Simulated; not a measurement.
# How long does PBE0 take for ZrCl3F?

ZrCl3F has 5 atoms, and is taken here with a charge of −1 and with spin multiplicity 2. A run at the PBE0-D4/def2-TZVPD level (218 basis functions) finished in 21 s, on 4 threads of an Arm Neoverse V2, building on an earlier run. Every run below took under a minute.

Neighbour distances: Zr–Cl 2.33 Å, Zr–F 1.88 Å. Single points, run with an electronic-structure code. Settings: def2-TZVPD (218 functions); unrestricted; no search from other starts; core potential; started from an earlier run. Each one ran with 4 threads of an Arm Neoverse V2.
- PBE-D4: 13 s; energy −1527.30649 hartree
- r²SCAN-D4: 27 s; energy −1527.84338 hartree
- PBE0-D4: 21 s; energy −1527.39241 hartree

No ratio to PBE-D4 is drawn for r²SCAN-D4 or PBE0-D4, because of a start from an earlier run. The highest filled level lies above zero in at least one run, where the extra charge is then held only by the finite basis.

The PBE0-D4 run was launched with `dft run in.yaml --threads 4 --pin off --events-out ev --progress --plain --max-ram 3916MiB`.

Each time is the wall time of a single run on a shared host, where other jobs can slow it. The program was a development build of December 2026, and later builds may differ in speed. The results hold for the settings shown, and need not be converged.
